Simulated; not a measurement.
# GaPH6O: results and run times by method

GaPH6O has 9 atoms, and is taken here as neutral and with spin multiplicity 1. A geometry optimisation at the B3LYP-D4/def2-SVP level (94 basis functions) took 20 s, on 2 threads of an Arm Neoverse V2. Every run below took under five minutes.

Neighbour distances at the start: Ga–P 2.30 Å, Ga–H 1.57 Å, P–H 1.43 Å, O–H 0.97 Å. No bond of normal length joins GaPH4 and H2O, which come within 2.12 Å. Geometry optimisation, run with an electronic-structure code. Settings: def2-SVP (94 functions). B3LYP-D4 took 20 s on 2 threads of an Arm Neoverse V2. Result: energy −2344.70997 hartree, dipole 4.31 D.

Neighbour distances at the start: Ga–P 2.30 Å, Ga–H 1.56 to 1.57 Å, P–H 1.43 Å, O–H 0.97 to 0.99 Å. No bond of normal length joins GaPH4 and H2O, which come within 2.62 Å. Geometry optimisation, computed with an electronic-structure code. Settings: def2-SVP (94 functions). r²SCAN-D4 took 69 s on 2 threads of an Arm Neoverse N1. Result: energy −2344.55857 hartree, dipole 2.98 D.

The B3LYP-D4 run was launched with `dft run input.yaml --threads 2 --pin off --max-ram 3072MiB --backend cpu --events-out ev --progress --plain --runs-dir out`.

Times are wall-clock times, each measured once on a host shared with other jobs, which makes it rough. The times of the program are those of a development build of December 2026. Unless noted, its times include a search for a lower state from other starts. Results belong to these settings; their convergence is not shown here.
